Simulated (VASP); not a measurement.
# Timings for K2Ag3In2: PBE and r²SCAN

The system is a crystal of composition K2Ag3In2. A run at the r²SCAN level (7 atoms, 6×6×4 k mesh) finished in 17 min in VASP, with 1 MPI rank on an AMD EPYC (Zen 5).

Cell: 7 atoms, space group P6mm, edges of 5.615, 5.615 and 8.169 Å, angles of 90°, 90° and 120°, 31.86 Å³ per atom. Single points with forces and stress, run with VASP 6.6.1. Settings: a 6×6×4 k mesh; no spin polarisation. Hardware for each run: 1 MPI rank on an AMD EPYC (Zen 5).

| Method | Basis | Gap (eV) | Pressure (GPa) | Largest force (eV/Å) | Wall time | Notes |
| --- | --- | --- | --- | --- | --- | --- |
| PBE | PAW (Ag, In_d, K_sv), 500 eV | none | 0.0 | 0.001 | 3.3 min | also fields on a grid |
| r²SCAN | PAW (Ag, In_d, K_sv), 550 eV | none | −1.3 | 0.068 | 17 min |  |

No cost ratio is given, since the runs differ in settings. The time of r²SCAN includes a first step with PBE, which took 3.4 min.

Each step of the r²SCAN run was launched with `mpirun -np 1 vasp_std > vasp.out`.

Times are wall-clock times, each measured once on a host shared with other jobs, which makes it rough. The results hold for the settings shown, and need not be converged.
